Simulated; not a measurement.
# Timings for C4H6GeOS: r²SCAN, CCSD(T) and more

C4H6GeOS (SMILES Oc1ccs[c]1[GeH3]) has 13 atoms, and is taken here as neutral and with spin multiplicity 1. A run at the CCSD(T)/def2-SVP level (150 basis functions) took 2.1 min, on 2 threads of an Intel Xeon at 2.5 GHz (Skylake/Cascade Lake). Every run below took under five minutes.

Neighbour distances include: Ge–C 1.93 Å, C–S 1.73 to 1.75 Å, C–O 1.36 Å, C–C 1.38 to 1.43 Å. Single points, run with an electronic-structure code. Each one ran with 2 threads of an Intel Xeon at 2.5 GHz (Skylake/Cascade Lake).
- MP2 (def2-TZVPP, 329 functions; 19 frozen orbitals): 53 s; energy −2704.10343 hartree, correlation energy −1.31112 hartree
- CCSD(T) (def2-SVP, 150 functions; 19 frozen orbitals): 2.1 min; energy −2703.28332 hartree, correlation energy −1.15836 hartree

No ratio is drawn from the two times, since the runs differ in settings.

Another geometry was used too. Neighbour distances include: Ge–C 1.93 Å, C–S 1.71 to 1.74 Å, C–O 1.36 Å, C–C 1.36 to 1.42 Å. Single point, computed with an electronic-structure code. Settings: def2-SVP (150 functions); no search from other starts. r²SCAN-D4 took 7.2 s on 2 threads of an Intel Xeon at 2.5 GHz (Skylake/Cascade Lake). Result: energy −2705.71748 hartree, HOMO–LUMO gap 4.33 eV.

The CCSD(T)/def2-SVP run was launched with `dft run input.yaml --threads 2 --pin off --max-ram 5220MiB --events-out events.jsonl --progress --plain --runs-dir runs`.

Each time is the wall time of a single run on a host shared with other jobs, which makes it rough. The program was a development build of December 2026, and later builds may differ in speed. Unless noted, its times include a search for a lower state from other starts. The results hold for the settings shown, and need not be converged.
